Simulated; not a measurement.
# Timings for InBGeNH7SO: PBE, CCSD(T) and more

InBGeNH7SO has 13 atoms, and is taken here with a charge of +1 and with spin multiplicity 2. A run at the CCSD(T)/def2-TZVPP level (331 basis functions) needed 2.3 min, on one NVIDIA H100 GPU and 2 threads of an AMD EPYC 7R13 (Zen 3). Every run below took under five minutes.

Neighbour distances include: In–Ge 3.14 Å, In–S 2.80 Å, In–N 2.14 Å, Ge–S 2.30 Å. Single points, run with an electronic-structure code. Settings: unrestricted; core potential. Each run used one NVIDIA H100 GPU and 2 threads of an AMD EPYC 7R13 (Zen 3).

| Method | Basis | Energy (hartree) | Correlation energy (hartree) | Wall time | Notes |
| --- | --- | --- | --- | --- | --- |
| PBE-D4 | def2-TZVPP (331 functions) | −2823.57150 | – | 19 s |  |
| r²SCAN-D4 | def2-TZVPP (331 functions) | −2824.19433 | – | 20 s |  |
| B3LYP-D4 | def2-TZVPP (331 functions) | −2824.39085 | – | 14 s |  |
| PBE0-D4 | def2-TZVPP (331 functions) | −2823.65836 | – | 11 s |  |
| ωB97M-V | def2-TZVPP (331 functions) | −2823.97199 | – | 19 s |  |
| B2PLYP | def2-TZVPP (331 functions) | −2823.39637 | – | 17 s | 21 frozen orbitals |
| MP2 | def2-QZVPP (622 functions) | −2821.87586 | −1.73217 | 22 s | 21 frozen orbitals |
| CCSD(T) | def2-TZVPP (331 functions) | −2821.40838 | −1.32730 | 2.3 min | 21 frozen orbitals |

No ratio to PBE-D4/def2-TZVPP is drawn for the higher levels, because of different settings or searches for a lower state.

The CCSD(T)/def2-TZVPP run was launched with `dft run in.yaml --threads 2 --pin off --events-out ev --progress --plain --max-ram 32768MiB --backend cuda --devices 0, --max-vram 18GiB`.

Times are wall-clock times, each measured once on a host shared with other jobs, which makes it rough. Other jobs may have used the GPU too. The program was a development build of December 2026, and later builds may differ in speed. Unless noted, its times include a search for a lower state from other starts. The results hold for the settings shown, and need not be converged.
